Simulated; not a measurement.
# GeHCl2F at 12 levels of theory: results, times and hardware

GeHCl2F has 5 atoms, and is taken here as neutral and with spin multiplicity 1. A run at the CCSD(T)/def2-TZVPP level (177 basis functions) finished in 12 s, on 4 threads of an AMD EPYC 9R45 (Zen 5). Every run below took under a minute.

Neighbour distances: Ge–Cl 2.19 Å, Ge–F 1.77 Å, Cl–H 1.29 Å. No bond of normal length joins GeClF and HCl, which come within 2.29 Å. The geometry need not be a minimum. Single points, run with an electronic-structure code. Each run used 4 threads of an AMD EPYC 9R45 (Zen 5).

| Method | Basis | Energy (hartree) | Correlation energy (hartree) | HOMO–LUMO gap (eV) | Wall time | Notes |
| --- | --- | --- | --- | --- | --- | --- |
| LDA | def2-TZVPP (177 functions) | −3091.24823 | – | – | 0.30 s |  |
| PBE-D4 | def2-TZVPP (177 functions) | −3097.23996 | – | – | 0.45 s |  |
| B97M-V | def2-TZVPP (177 functions) | −3097.34934 | – | – | 1.4 s |  |
| r²SCAN-D4 | def2-TZVPP (177 functions) | −3097.90455 | – | – | 0.80 s |  |
| HF | STO-3G (42 functions) | −3059.55123 | – | – | 0.10 s |  |
| B3LYP-D4 | def2-TZVPP (177 functions) | −3098.10267 | – | – | 0.60 s |  |
| PBE0-D4 | def2-TZVPP (177 functions) | −3097.35766 | – | 5.81 | 0.65 s |  |
| ωB97M-V | def2-TZVPP (177 functions) | −3097.83412 | – | – | 1.6 s |  |
| B2PLYP | def2-TZVPP (177 functions) | −3097.33706 | – | – | 1.1 s | 20 frozen orbitals |
| MP2 | def2-QZVPP (316 functions) | −3095.82420 | −1.20391 | – | 2.9 s | 20 frozen orbitals |
| RPA@PBE | def2-TZVPP (177 functions) | −3095.84859 | −1.36906 | – | 0.85 s | 20 frozen orbitals |
| CCSD(T) | def2-TZVPP (177 functions) | −3095.48771 | −0.94029 | – | 12 s | 20 frozen orbitals |

On like hardware and at like settings, ωB97M-V/def2-TZVPP took about 1.1 times as long as B97M-V/def2-TZVPP, B2PLYP/def2-TZVPP about 0.75 times and CCSD(T)/def2-TZVPP about 8.2 times. A ratio under one can come from fewer iterations or a quieter host. No ratio to B97M-V/def2-TZVPP is drawn for the other higher levels, because of different settings or a very short run.

The CCSD(T)/def2-TZVPP run was launched with `dft run in.yaml --threads 4 --pin off --events-out ev --progress --plain --max-ram 9574MiB`.

Each time is the wall time of a single run on a host shared with other jobs, which makes it rough. The times of the program are those of a development build of December 2026. Unless noted, its times include a search for a lower state from other starts. Results belong to these settings; their convergence is not shown here.
